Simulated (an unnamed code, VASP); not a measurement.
# GaAl3As4 at 4 levels of theory: results, times and hardware

The system is a crystal of composition GaAl3As4. A run at the HSE06 level (8 atoms, 4×2×2 k mesh) finished in 2.0 min in the unnamed code, on 4 threads of an Intel Xeon Platinum 8488C (Sapphire Rapids).

Cell: 8 atoms, space group Amm2, edges of 4.016, 6.948 and 6.948 Å, angles of 70.6°, 90° and 90°, 22.86 Å³ per atom. Single points with forces, stress and bands on a path, run with the unnamed code. Settings: no spin polarisation. Each run used 4 threads of an Intel Xeon Platinum 8488C (Sapphire Rapids).

| Method | Basis | k mesh | Gap (eV) | Pressure (GPa) | Largest force (eV/Å) | Wall time | Notes |
| --- | --- | --- | --- | --- | --- | --- | --- |
| PBE | PAW, 420 eV | 6×4×4 | 1.14 | 2.1 | 0.057 | 13 s |  |
| r²SCAN | PAW, 500 eV | 6×4×4 | 1.57 | 0.0 | 0.002 | 17 s |  |
| HSE06 | PAW, 420 eV | 4×2×2 | 1.96 | 0.3 | 0.069 | 2.0 min | also fields on a grid |
| PBE0 | PAW, 420 eV | 4×2×2 | 2.62 | 0.2 | 0.058 | 2.1 min | also fields on a grid |

No ratio to PBE is drawn for r²SCAN, HSE06 or PBE0, since the runs differ in settings.

Starting cell: 8 atoms, space group Amm2, edges of 4.057, 7.017 and 7.017 Å, angles of 70.6°, 90° and 90°, 23.55 Å³ per atom. Relaxation of cell and atoms, computed with VASP 6.6.1. Settings: plane waves to 550 eV with PAW (Al, As, Ga_d); a 6×4×4 k mesh; no spin polarisation. r²SCAN result: relaxed volume 22.86 Å³/atom, gap 1.56 eV.

The HSE06 run was launched with `dft run input.yaml --threads 4 --pin off --max-ram 6451MiB --backend cpu --events-out ev --progress --plain --runs-dir out`.

Each time is the wall time of a single run on a host shared with other jobs, which makes it rough. The times of the unnamed code are those of a development build of December 2026. Gaps are read on the k mesh, which can miss the band edges. The results hold for the settings shown, and need not be converged.
